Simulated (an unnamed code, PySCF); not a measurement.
# ZrSiH6O4 at 9 levels of theory: results, times and hardware

ZrSiH6O4 has 12 atoms, and is taken here as neutral and with spin multiplicity 1. A run at the CCSD(T)/def2-QZVPP level (550 basis functions) finished in 4.8 min in the unnamed code, on one NVIDIA H100 GPU and 2 threads of an AMD EPYC 7R13 (Zen 3).

Neighbour distances: Zr–O 1.92 to 1.96 Å, Si–O 1.65 Å, Si–H 1.50 Å, O–H 0.95 Å. Single points, computed with the unnamed code. Settings: core potential.

| Method | Basis | Energy (hartree) | Dipole (D) | Wall time | Hardware | Notes |
| --- | --- | --- | --- | --- | --- | --- |
| PBE-D4 | def2-TZVPP | −641.06437 | 2.16 | 2.4 s | 8 threads, Intel Xeon 6975P-C (Granite Rapids) | also forces |
| r²SCAN-D4 | def2-TZVPP | −641.37270 | 2.18 | 2.0 s | 8 threads, Intel Xeon 6975P-C (Granite Rapids) | also forces |
| B3LYP-D4 | def2-TZVPP | −641.57911 | 2.11 | 3.8 s | 8 threads, Intel Xeon 6975P-C (Granite Rapids) | also forces |
| PBE0-D4 | def2-TZVPP | −641.06115 | 2.13 | 3.5 s | 8 threads, Intel Xeon 6975P-C (Granite Rapids) | also forces |
| ωB97M-V | def2-TZVPP | −641.31985 | 2.18 | 7.5 s | 8 threads, Intel Xeon 6975P-C (Granite Rapids) | also forces |
| B2PLYP | def2-TZVPP | −641.12695 | – | 4.8 s | 8 threads, Intel Xeon 6975P-C (Granite Rapids) |  |
| MP2 | def2-TZVPP | −640.32802 | – | 2.5 s | 8 threads, Intel Xeon 6975P-C (Granite Rapids) |  |
| CCSD(T) | def2-TZVPP | −640.40047 | – | 2.2 min | 8 threads, Intel Xeon 6975P-C (Granite Rapids) |  |
| CCSD(T) | def2-QZVPP (550 functions) | −640.56971 | – | 4.8 min | 1 × NVIDIA H100 + 2 threads, AMD EPYC 7R13 (Zen 3) |  |

On like hardware and at like settings, r²SCAN-D4/def2-TZVPP took about 0.82 times as long as PBE-D4/def2-TZVPP, and ωB97M-V/def2-TZVPP about 3.1 times. A ratio under one can come from fewer iterations or a quieter host. No ratio to PBE-D4/def2-TZVPP is drawn for some of the others, since the runs differ in hardware or settings.

Another geometry was used too. Neighbour distances: Zr–O 1.92 to 1.96 Å, Si–O 1.63 Å, Si–H 1.49 Å, O–H 0.95 Å. Single points, computed with PySCF 2.14.0. Settings: density fitting; core potential. Hardware for each run: 2 threads of an Arm Neoverse V2.

| Method | Basis | Energy (hartree) | Correlation energy (hartree) | HOMO–LUMO gap (eV) | Dipole (D) | Notes |
| --- | --- | --- | --- | --- | --- | --- |
| PBE-D4 | def2-TZVPP (306 functions) | −641.06447 | – | 5.97 | 2.36 |  |
| r²SCAN-D4 | def2-TZVPP (306 functions) | −641.37344 | – | 6.88 | 2.38 |  |
| PBE0-D4 | def2-TZVPP (306 functions) | −641.06195 | – | 8.12 | 2.33 |  |
| PBE-QIDH | def2-TZVPP (306 functions) | −640.87849 | – | – | – | 9 frozen orbitals |
| MP2 | def2-TZVPP (306 functions) | −640.32823 | −1.43794 | – | – | 9 frozen orbitals |
| CCSD(T) | def2-SVP (135 functions) | −639.54883 | −1.15829 | – | – | 9 frozen orbitals |

The CCSD(T)/def2-SVP run was launched with `python input.py`.

Each time is the wall time of a single run on a host shared with other jobs, which makes it rough. Other jobs may have used the GPU too. The unnamed code was a development build of December 2026, and later builds may differ in speed. Unless noted, its times include a search for a lower state from other starts. The results hold for the settings shown, and need not be converged.
